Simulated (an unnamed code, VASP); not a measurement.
How long does HSE06 take for Al32NO46?

The system is a supercell of composition Al32NO46 with a charge of +1 per cell. A run at the HSE06 level (79 atoms, 1×1×1 k mesh) finished in 9.0 min in VASP, on one NVIDIA H100 GPU and 4 MPI ranks on an AMD EPYC 7R13 (Zen 3).

Cell: 79 atoms, edges of 10.361 Å, angles of 55.3°, 8.87 Å³ per atom. Single points with forces and stress, run with VASP 6.6.1. Settings: a 1×1×1 k mesh; no spin polarisation.

Method  Basis                   Largest force (eV/Å)  Wall time  Hardware                                              Notes
PBE     PAW (Al, N, O), 520 eV  0.022                 6.3 min    1 MPI rank, Intel Xeon                                also fields on a grid
r²SCAN  PAW (Al, N, O), 580 eV  0.239                 20 min     1 MPI rank, Intel Xeon
HSE06   PAW (Al, N, O), 520 eV  0.344                 9.0 min    1 × NVIDIA H100 + 4 MPI ranks, AMD EPYC 7R13 (Zen 3)  PRECFOCK = Fast

No ratio to PBE is drawn for r²SCAN or HSE06, since the runs differ in hardware or settings. The times of r²SCAN and HSE06 include a first step with PBE, which took 6.3 min and 96 s. A busy host probably lengthened the run of HSE06.

The cell is the same as above. Single points with forces, run with the unnamed code. Settings: no spin polarisation. Hardware for each run: 8 threads of an Arm Neoverse V1.

Method  Basis                         k mesh         Gap (eV)  Largest force (eV/Å)  Notes
PBE     PAW (an earlier set), 420 eV  2×2×2 shifted  2.84      0.050                 started from an earlier run; also populations and analysis of states
r²SCAN  PAW (an earlier set), 500 eV  1×1×1          3.16      0.230
HSE06   PAW (an earlier set), 420 eV  1×1×1          4.13      0.368                 started from an earlier run; also populations and analysis of states

No ratio to PBE is drawn for r²SCAN or HSE06, since the runs differ in settings.

Each step of the HSE06 (VASP) run was launched with:
    mpirun -np 4 vasp_gam > vasp.out

Times are wall-clock times, each measured once on a host shared with other jobs, which makes it rough. Other jobs may have used the GPU too. Gaps lie between the cell's highest filled and lowest empty level on the k mesh. The 1×1×1 mesh is coarse, and a denser one would cost more. Results belong to these settings; their convergence is not shown here.
